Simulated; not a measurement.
What HF and r²SCAN cost for BNOF

BNOF has 4 atoms, and is taken here with a charge of −1 and with spin multiplicity 1. A run at the r²SCAN-D4/def2-SVPD level (86 basis functions) finished in 5.7 s, on 1 thread of an AMD EPYC (Zen 3). Every run below took under ten seconds.

Neighbour distances: B–O 1.23 Å, B–N 1.34 Å. No bond of normal length joins BNO and F, which come within 2.20 Å. Single points, run with an electronic-structure code. Each one ran with 1 thread of an AMD EPYC (Zen 3).

Method     Basis                     Energy (hartree)  Wall time  Notes
r²SCAN-D4  def2-SVPD (86 functions)  −254.29970        5.7 s      no search from other starts
HF         STO-3G (20 functions)     −249.57537        0.89 s

No cost ratio is given, since the runs differ in settings.

The r²SCAN-D4/def2-SVPD run was launched with:
    dft run input.yaml --threads 1 --pin off --max-ram 2610MiB --events-out events.jsonl --progress --plain --runs-dir runs

Times are wall-clock times, each measured once on a host shared with other jobs, which makes it rough. The times of the program are those of a development build of December 2026. Unless noted, its times include a search for a lower state from other starts. Results belong to these settings; their convergence is not shown here.
